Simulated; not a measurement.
# Timings for Zr8O16F: PBE, HSE06 and more

The system is a supercell of composition Zr8O16F with a charge of +1 per cell. A run at the HSE06 level (25 atoms, 1×1×1 shifted k mesh) finished in 11 s, on 8 threads of an Arm Neoverse V2, building on an earlier run. Every run below took under a minute.

Cell: 25 atoms, edges of 7.358 Å, angles of 121°, 121° and 88.2°, 11.08 Å³ per atom. Single points with forces, run with an electronic-structure code. Settings: a 1×1×1 shifted k mesh; no spin polarisation. Hardware for each run: 8 threads of an Arm Neoverse V2.
- PBE (plane waves to 550 eV with PAW (an earlier set)): 2.2 s; gap 3.72 eV, largest force 0.026 eV/Å
- r²SCAN (plane waves to 500 eV with PAW (an earlier set)): 3.0 s; gap 4.23 eV, largest force 0.316 eV/Å
- HSE06 (plane waves to 420 eV with PAW (an earlier set); started from an earlier run; also populations and analysis of states): 11 s; gap 5.53 eV, largest force 1.062 eV/Å

No ratio to PBE is drawn for r²SCAN or HSE06, since the runs differ in settings.

The HSE06 run was launched with `dft run input.yaml --threads 8 --pin off --max-ram 18841MiB --backend cpu --events-out ev --progress --plain --runs-dir out`.

Each time is the wall time of a single run on a shared host, where other jobs can slow it. The program was a development build of December 2026, and later builds may differ in speed. Gaps lie between the cell's highest filled and lowest empty level on the k mesh. The 1×1×1 mesh is coarse, and a denser one would cost more. The results hold for the settings shown, and need not be converged.
